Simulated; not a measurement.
# The cost of calculations on C3H4F2Se

C3H4F2Se (SMILES FC1C[Se]C1F) has 10 atoms, and is taken here as neutral and with spin multiplicity 1. A run at the r²SCAN-D4/def2-SVP level (122 basis functions) finished in 2.4 s, on 2 threads of an Arm Neoverse V2. Every run below took under ten seconds.

Neighbour distances: C–Se 1.98 to 1.99 Å, C–F 1.35 to 1.37 Å, C–C 1.52 to 1.53 Å, C–H 1.09 to 1.10 Å. Single points, computed with an electronic-structure code. Each run used 2 threads of an Arm Neoverse V2.

| Method | Basis | Energy (hartree) | Wall time | Notes |
| --- | --- | --- | --- | --- |
| r²SCAN-D4 | def2-SVP (122 functions) | −2717.23651 | 2.4 s | no search from other starts |
| HF | STO-3G (47 functions) | −2684.16120 | 0.28 s |  |

No ratio is drawn from the two times, since the runs differ in settings.

The r²SCAN-D4/def2-SVP run was launched with `dft run input.yaml --threads 2 --pin off --max-ram 4350MiB --events-out events.jsonl --progress --plain --runs-dir runs`.

Each time is the wall time of a single run on a shared host, where other jobs can slow it. The times of the program are those of a development build of December 2026. Unless noted, its times include a search for a lower state from other starts. The results hold for the settings shown, and need not be converged.
